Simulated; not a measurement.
# The cost of calculations on Ga2O3

Ga2O3 has 5 atoms, and is taken here as neutral and with spin multiplicity 1. A run at the CCSD(T)/def2-SVPD level (145 basis functions) finished in 46 s, on 4 threads of an Arm Neoverse V2, building on an earlier run. Every run below took under a minute.

Neighbour distances: Ga–Ga 2.60 Å, Ga–O 1.70 to 1.91 Å. Single points, run with an electronic-structure code. Settings: no search from other starts. Hardware for each run: 4 threads of an Arm Neoverse V2.

| Method | Basis | Energy (hartree) | Correlation energy (hartree) | HOMO–LUMO gap (eV) | Wall time | Notes |
| --- | --- | --- | --- | --- | --- | --- |
| PBE-D4 | def2-TZVPD (228 functions) | −4074.66350 | – | – | 2.6 s | started from an earlier run |
| r²SCAN-D4 | def2-TZVPD (228 functions) | −4075.32530 | – | – | 5.5 s | started from an earlier run |
| PBE0-D4 | def2-TZVPD (228 functions) | −4074.68820 | – | 1.02 | 9.0 s |  |
| CCSD(T) | def2-SVPD (145 functions) | −4071.37139 | −1.06579 | – | 46 s | 21 frozen orbitals; started from an earlier run |

No ratio to PBE-D4/def2-TZVPD is drawn for r²SCAN-D4/def2-TZVPD, PBE0-D4/def2-TZVPD or CCSD(T)/def2-SVPD, because of different settings or a start from an earlier run.

The CCSD(T)/def2-SVPD run was launched with `dft run in.yaml --threads 4 --pin off --events-out ev --progress --plain --max-ram 4787MiB`.

Each time is the wall time of a single run on a host shared with other jobs, which makes it rough. The program was a development build of December 2026, and later builds may differ in speed. The results hold for the settings shown, and need not be converged.
